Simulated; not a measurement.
# Timings for ZrHgCl6: PBEsol and r²SCAN

The system is a crystal of composition ZrHgCl6. A relaxation of cell and atoms at the r²SCAN+rVV10 level (8 atoms, 4×4×4 k mesh) finished in 35 s, on 4 threads of an Arm Neoverse V2. Every run below took under five minutes.

Starting cell: 8 atoms, space group R-3m, edges of 5.640 Å, angles of 90.8°, 22.41 Å³ per atom. Relaxation of cell and atoms, computed with an electronic-structure code. Further output: fields on a grid. Settings: plane waves to 500 eV with PAW; a 4×4×4 k mesh; no spin polarisation. r²SCAN+rVV10 took 35 s on 4 threads of an Arm Neoverse V2. Result: relaxed volume 22.92 Å³/atom, no gap.

Starting cell: 8 atoms, space group P1, edges of 5.510, 5.560 and 5.558 Å, angles of 91.4°, 91.2° and 91.4°, 21.27 Å³ per atom. Relaxation of cell and atoms, run with an electronic-structure code. Settings: plane waves to 420 eV with PAW; a 4×4×4 k mesh; no spin polarisation. PBEsol took 3.0 min on 4 threads of an Arm Neoverse V2. Result: relaxed volume 26.44 Å³/atom, gap 2.25 eV.

The r²SCAN+rVV10 run was launched with `dft run input.yaml --threads 4 --pin off --max-ram 4608MiB --backend cpu --events-out ev --progress --plain --runs-dir out`.

Each time is the wall time of a single run on a shared host, where other jobs can slow it. The times of the program are those of a development build of December 2026. Gaps are read on the k mesh, which can miss the band edges. Results belong to these settings; their convergence is not shown here.
